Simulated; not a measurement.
Timings for SnSi2H2: HF and r²SCAN

SnSi2H2 (SMILES [SiH]=[Sn]=[SiH+]) has 5 atoms, and is taken here with a charge of +1 and with spin multiplicity 2. A run at the r²SCAN-D4/def2-SVP level (72 basis functions) took 12 s, on 1 thread of an Intel Xeon at 2.5 GHz (Skylake/Cascade Lake).

Neighbour distances: Sn–Si 2.50 to 2.69 Å, Si–H 1.48 to 1.50 Å. Single points, run with an electronic-structure code. Settings: unrestricted. Each run used 1 thread of an Intel Xeon at 2.5 GHz (Skylake/Cascade Lake).

Method     Basis                    Energy (hartree)  Wall time  Notes
r²SCAN-D4  def2-SVP (72 functions)  −793.92026        12 s       no search from other starts; core potential
HF         STO-3G (47 functions)    −6535.36939       32 s

No ratio is drawn from the two times, since the runs differ in settings. ⟨S²⟩ of the unrestricted determinant reaches 1.85, against 0.75 for a pure spin state.

The r²SCAN-D4/def2-SVP run was launched with:
    dft run input.yaml --threads 1 --pin off --max-ram 2610MiB --events-out events.jsonl --progress --plain --runs-dir runs

Each time is the wall time of a single run on a host shared with other jobs, which makes it rough. The program was a development build of December 2026, and later builds may differ in speed. Unless noted, its times include a search for a lower state from other starts. The results hold for the settings shown, and need not be converged.
